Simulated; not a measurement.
# AuSn5: results and run times by method

AuSn5 has 6 atoms, and is taken here with a charge of +1 and with spin multiplicity 1. A run at the HSE06-D4/def2-TZVP level (290 basis functions) needed 17 s, on 6 threads of an Intel Xeon at 2.5 GHz, building on an earlier run. Every run below took under a minute.

Neighbour distances: Au–Sn 2.75 to 2.90 Å, Sn–Sn 2.83 to 3.24 Å. Single points, computed with an electronic-structure code. Settings: def2-TZVP (290 functions); no search from other starts; core potential. Each run used 6 threads of an Intel Xeon at 2.5 GHz.
- PBE-D4 (started from an earlier run): 7.0 s; energy −1207.32874 hartree, HOMO–LUMO gap 0.37 eV
- HSE06-D4 (started from an earlier run): 17 s; energy −1207.28515 hartree, HOMO–LUMO gap 0.82 eV
- PBE0-D4: 19 s; energy −1207.28940 hartree, HOMO–LUMO gap 1.52 eV

No ratio to PBE-D4 is drawn for HSE06-D4 or PBE0-D4, because of different settings or a start from an earlier run.

The HSE06-D4 run was launched with `dft run in.yaml --threads 6 --pin off --events-out ev --progress --plain --max-ram 7833MiB`.

Times are wall-clock times, each measured once on a host shared with other jobs, which makes it rough. The program was a development build of December 2026, and later builds may differ in speed. The results hold for the settings shown, and need not be converged.
